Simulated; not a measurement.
# How long does CCSD(T) take for C5H6BrN?

C5H6BrN (SMILES Cc1[nH]ccc1Br) has 13 atoms, and is taken here as neutral and with spin multiplicity 1. A run at the CCSD(T)/def2-SVP level (146 basis functions) needed 19 s, on 2 threads of an Intel Xeon 6975P-C (Granite Rapids).

Neighbour distances include: C–Br 1.89 Å, C–N 1.38 Å, C–C 1.39 to 1.49 Å, N–H 1.02 Å. Single points, computed with an electronic-structure code. Each one ran with 2 threads of an Intel Xeon 6975P-C (Granite Rapids).
- MP2 (def2-TZVPP, 318 functions; 15 frozen orbitals): 9.9 s; energy −2821.06462 hartree, correlation energy −1.29558 hartree
- CCSD(T) (def2-SVP, 146 functions; 15 frozen orbitals): 19 s; energy −2820.32896 hartree, correlation energy −1.14562 hartree

No cost ratio is given, since the runs differ in settings.

Another geometry was used too. Neighbour distances include: C–Br 1.89 Å, C–N 1.36 Å, C–C 1.37 to 1.49 Å, N–H 1.01 Å. Single point, run with an electronic-structure code. Settings: def2-SVP (146 functions); no search from other starts. r²SCAN-D4 took 1.6 s on 2 threads of an Intel Xeon 6975P-C (Granite Rapids). Result: energy −2822.40145 hartree, HOMO–LUMO gap 5.13 eV.

The CCSD(T)/def2-SVP run was launched with `dft run input.yaml --threads 2 --pin off --max-ram 5220MiB --events-out events.jsonl --progress --plain --runs-dir runs`.

Times are wall-clock times, each measured once on a host shared with other jobs, which makes it rough. The times of the program are those of a development build of December 2026. Unless noted, its times include a search for a lower state from other starts. Results belong to these settings; their convergence is not shown here.
